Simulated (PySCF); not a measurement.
# The cost of calculations on C6H12Ge

C6H12Ge (SMILES C=C(C)C1C[CH]1[GeH3]) has 19 atoms, and is taken here as neutral and with spin multiplicity 1. An NMR calculation at the PBE0/pcSseg-1 level (203 basis functions) needed 39 s in PySCF, on 1 thread of an Arm Neoverse V1. Every run below took under a minute.

Neighbour distances: Ge–C 1.94 Å, C–C 1.34 to 1.52 Å, Ge–H 1.54 Å, C–H 1.09 to 1.10 Å. NMR calculations, computed with PySCF 2.14.0 (with in-house routines). Settings: pcSseg-1 (203 functions); density fitting. Each one ran with 1 thread of an Arm Neoverse V1.

| Method | Mean C shielding (ppm) | Mean H shielding (ppm) | HOMO–LUMO gap (eV) | Wall time | Notes |
| --- | --- | --- | --- | --- | --- |
| PBE0 | 126.4 | 28.83 | 6.97 | 39 s | also field gradients |
| WP04 | 113.6 | 29.31 | 5.99 | 39 s |  |

No cost ratio is given, since the runs differ in settings.

Times are wall-clock times, each measured once on a shared host, where other jobs can slow it. The results hold for the settings shown, and need not be converged.
